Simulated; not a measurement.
CH3BFNOSi: results and run times by method

CH3BFNOSi (SMILES N=C(F)B1O[SiH2]1) has 9 atoms, and is taken here as neutral and with spin multiplicity 1. A run at the CCSD(T)/def2-TZVPP level (239 basis functions) finished in 2.2 min, on 4 threads of an Arm Neoverse V2. Every run below took under five minutes.

Neighbour distances include: Si–O 1.75 Å, B–Si 1.89 Å, C–F 1.34 Å, C–N 1.25 Å. Single points, run with an electronic-structure code. Each one ran with 4 threads of an Arm Neoverse V2.

Method     Basis                       Energy (hartree)  Correlation energy (hartree)  HOMO–LUMO gap (eV)  Dipole (D)  Wall time  Notes
LDA        def2-TZVPP (239 functions)  −580.81619        –                             3.16                –           1.1 s
BLYP-D4    def2-TZVPP (239 functions)  −584.17512        –                             3.30                –           1.9 s
B97M-V     def2-TZVPP (239 functions)  −584.08353        –                             3.75                –           7.5 s
r²SCAN-D4  def2-TZVPP (239 functions)  −584.04258        –                             3.63                3.63        4.2 s      also forces
HSE06-D4   def2-TZVPP (239 functions)  −583.75484        –                             4.66                –           2.6 s
PBE0-D4    def2-TZVPP (239 functions)  −583.77526        –                             5.45                –           2.5 s
ωB97X-V    def2-TZVPP (239 functions)  −584.07034        –                             10.09               –           6.5 s
PBE-QIDH   def2-TZVPP (239 functions)  −583.63735        –                             –                   –           4.6 s      10 frozen orbitals
MP2        def2-QZVPP (445 functions)  −583.26228        −1.12097                      –                   –           17 s       10 frozen orbitals
RPA@PBE    def2-TZVPP (239 functions)  −583.68702        −1.64510                      –                   –           4.8 s      10 frozen orbitals
CCSD(T)    def2-TZVPP (239 functions)  −583.22945        −1.11029                      –                   –           2.2 min    10 frozen orbitals

On like hardware and at like settings, PBE-QIDH/def2-TZVPP took about 4.3 times as long as LDA/def2-TZVPP, RPA@PBE/def2-TZVPP about 4.6 times and CCSD(T)/def2-TZVPP about 130 times. No ratio to LDA/def2-TZVPP is drawn for r²SCAN-D4/def2-TZVPP or MP2/def2-QZVPP, since the runs differ in settings.

The CCSD(T)/def2-TZVPP run was launched with:
    dft run in.yaml --threads 4 --pin off --events-out ev --progress --plain --max-ram 10444MiB

Each time is the wall time of a single run on a host shared with other jobs, which makes it rough. The times of the program are those of a development build of December 2026. Unless noted, its times include a search for a lower state from other starts. The results hold for the settings shown, and need not be converged.
